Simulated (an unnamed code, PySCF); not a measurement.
# What r²SCAN cost for C5H6F2Se

C5H6F2Se (SMILES FCC1(F)C=CC[Se]1) has 14 atoms, and is taken here as neutral and with spin multiplicity 1.

Neighbour distances: C–Se 1.98 to 1.99 Å, C–F 1.37 to 1.39 Å, C–C 1.32 to 1.52 Å, C–H 1.08 to 1.09 Å. Single points, computed with the unnamed code. Each run used 4 threads of an Intel Xeon Platinum 8488C (Sapphire Rapids).

| Method | Basis | Energy (hartree) | Wall time | Notes |
| --- | --- | --- | --- | --- |
| r²SCAN-D4 | def2-SVP (160 functions) | −2794.55344 | 1.6 s | no search from other starts |
| HF | STO-3G (59 functions) | −2760.13041 | 0.40 s |  |

No ratio is drawn from the two times, since the runs differ in settings.

Another geometry was used too. Neighbour distances: C–Se 1.98 to 2.00 Å, C–F 1.37 to 1.38 Å, C–C 1.32 to 1.52 Å, C–H 1.08 to 1.10 Å. NMR calculation, run with PySCF 2.14.0 (with in-house routines). Settings: pcSseg-1 (190 functions); density fitting; continuum solvent, tetrahydrofuran; CAM-B3LYP. Result: mean C shielding 73.9 ppm, mean H shielding 26.41 ppm, HOMO–LUMO gap 8.87 eV.

The r²SCAN-D4/def2-SVP run was launched with `dft run input.yaml --threads 4 --pin off --max-ram 7830MiB --events-out events.jsonl --progress --plain --runs-dir runs`.

Times are wall-clock times, each measured once on a shared host, where other jobs can slow it. The times of the unnamed code are those of a development build of December 2026. Unless noted, its times include a search for a lower state from other starts. The results hold for the settings shown, and need not be converged.
